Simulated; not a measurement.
# CH5BO2Se: results and run times by method

CH5BO2Se has 10 atoms, and is taken here with a charge of +1 and with spin multiplicity 2. A run at the PBE0-DH/aug-cc-pVDZ level (173 basis functions) took 13 s, on 4 threads of an Arm Neoverse V2. Every run below took under a minute.

Neighbour distances include: B–Se 2.05 Å, C–O 1.28 to 1.30 Å, B–C 1.58 Å, Se–H 1.47 Å. Single points, run with an electronic-structure code. Each one ran with 4 threads of an Arm Neoverse V2.
- r²SCANh-D3(BJ) (def2-SVP, 113 functions; restricted open-shell): 14 s; energy −2617.06037 hartree
- ωB97X-V (6-31G*, 98 functions; unrestricted): 4.5 s; energy −2617.05593 hartree
- PBE0-DH (aug-cc-pVDZ, 173 functions; 13 frozen orbitals; unrestricted; no search from other starts; density fitting; also forces): 13 s; energy −2617.00637 hartree

No ratio to r²SCANh-D3(BJ)/def2-SVP is drawn for PBE0-DH/aug-cc-pVDZ, since the runs differ in settings.

The PBE0-DH/aug-cc-pVDZ run was launched with `dft run in.yaml --threads 4 --pin off --events-out ev --progress --plain --max-ram 10444MiB`.

Times are wall-clock times, each measured once on a shared host, where other jobs can slow it. The times of the program are those of a development build of December 2026. Unless noted, its times include a search for a lower state from other starts. The results hold for the settings shown, and need not be converged.
